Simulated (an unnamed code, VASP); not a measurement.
# The cost of calculations on LaSi14C16

The system is a supercell of composition LaSi14C16 with a charge of −2 per cell. A run at the PBE0 level (31 atoms, 1×1×1 k mesh) needed 3.7 min in VASP, on one NVIDIA H100 GPU and 1 MPI rank on an AMD EPYC 7R13 (Zen 3).

Cell: 31 atoms, edges of 6.188, 6.188 and 10.129 Å, angles of 90°, 90° and 120°, 10.83 Å³ per atom. Single points with forces, stress and populations, computed with VASP 6.6.1. Settings: plane waves to 520 eV with PAW (C, La, Si); a 1×1×1 k mesh; spin-polarised; total moment held.
- PBE: 2.7 min with 1 MPI rank on an Intel Xeon; largest force 0.030 eV/Å, net moment 1.00 μB
- PBE0 (PRECFOCK = Fast): 3.7 min on one NVIDIA H100 GPU and 1 MPI rank on an AMD EPYC 7R13 (Zen 3); largest force 0.413 eV/Å, net moment 1.00 μB

No ratio is drawn from the two times, since the runs differ in hardware and settings. The time of PBE0 includes a first step with PBE, which took 69 s. A busy host probably lengthened the run of PBE0.

Cell: 31 atoms, edges of 6.188, 6.188 and 10.129 Å, angles of 90°, 90° and 120°, 10.83 Å³ per atom. Its atoms' positions may differ from those above. Single points with forces, computed with the unnamed code. Settings: spin-polarised; total moment held. Each one ran with 8 threads of an Arm Neoverse V1.
- PBE (plane waves to 420 eV with PAW (an earlier set); 2×2×2 shifted mesh): gap 0.24 eV, largest force 0.622 eV/Å, net moment 1.00 μB
- r²SCAN (plane waves to 500 eV with PAW (an earlier set); 1×1×1 shifted mesh): gap 0.71 eV, largest force 0.341 eV/Å, net moment 1.00 μB

Each step of the PBE0 run was launched with `mpirun -np 1 vasp_gam > vasp.out`.

Times are wall-clock times, each measured once on a shared host, where other jobs can slow it. Other jobs may have used the GPU too. The unnamed code was a development build of December 2026. Gaps lie between the cell's highest filled and lowest empty level on the k mesh. The 1×1×1 mesh is coarse, and a denser one would cost more. The results hold for the settings shown, and need not be converged.
